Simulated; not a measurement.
# What r²SCAN and CCSD(T) cost for C4H8AlF

C4H8AlF (SMILES [F][AlH][CH]1CCC1) has 14 atoms, and is taken here as neutral and with spin multiplicity 1. A run at the CCSD(T)/def2-SVP level (128 basis functions) took 26 s, on 2 threads of an Arm Neoverse V1.

Neighbour distances include: Al–F 1.67 Å, Al–C 1.95 Å, C–C 1.54 to 1.57 Å, Al–H 1.58 Å. Single points, run with an electronic-structure code. Hardware for each run: 2 threads of an Arm Neoverse V1.
- MP2 (def2-TZVPP, 309 functions; 10 frozen orbitals): 11 s; energy −498.64399 hartree, correlation energy −1.01176 hartree
- CCSD(T) (def2-SVP, 128 functions; 10 frozen orbitals): 26 s; energy −498.14245 hartree, correlation energy −0.89092 hartree

No cost ratio is given, since the runs differ in settings.

Another geometry was used too. Neighbour distances include: Al–F 1.65 Å, Al–C 2.00 Å, C–C 1.53 to 1.56 Å, Al–H 1.53 Å. Single point, run with an electronic-structure code. Settings: def2-SVP (128 functions); no search from other starts. r²SCAN-D4 took 3.3 s on 2 threads of an Arm Neoverse V1. Result: energy −499.10633 hartree.

The CCSD(T)/def2-SVP run was launched with `dft run input.yaml --threads 2 --pin off --max-ram 4350MiB --events-out events.jsonl --progress --plain --runs-dir runs`.

Each time is the wall time of a single run on a host shared with other jobs, which makes it rough. The program was a development build of December 2026, and later builds may differ in speed. Unless noted, its times include a search for a lower state from other starts. Results belong to these settings; their convergence is not shown here.
